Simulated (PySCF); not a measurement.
The cost of calculations on C3ClN3S

C3ClN3S (SMILES N#Cc1nsnc1Cl) has 8 atoms, and is taken here as neutral and with spin multiplicity 1. An NMR calculation at the B3LYP/aug-cc-pVDZ level (192 basis functions) finished in 33 s in PySCF, on 1 thread of an Arm Neoverse N1.

Neighbour distances: N–S 1.61 to 1.62 Å, C–Cl 1.69 Å, C–N 1.14 to 1.32 Å, C–C 1.41 to 1.43 Å. NMR calculations, run with PySCF 2.14.0 (with in-house routines). Settings: density fitting. Each run used 1 thread of an Arm Neoverse N1.

Method  Basis                        Mean C shielding (ppm)  HOMO–LUMO gap (eV)  Wall time  Notes
KT3     pcSseg-1 (150 functions)     58.6                    3.88                34 s       also field gradients and a triplet excitation
B3LYP   aug-cc-pVDZ (192 functions)  61.7                    5.22                33 s
PBE0    pcSseg-1 (150 functions)     48.7                    5.71                23 s       also field gradients

No ratio to KT3/pcSseg-1 is drawn for B3LYP/aug-cc-pVDZ or PBE0/pcSseg-1, since the runs differ in settings.

Times are wall-clock times, each measured once on a host shared with other jobs, which makes it rough. The results hold for the settings shown, and need not be converged.
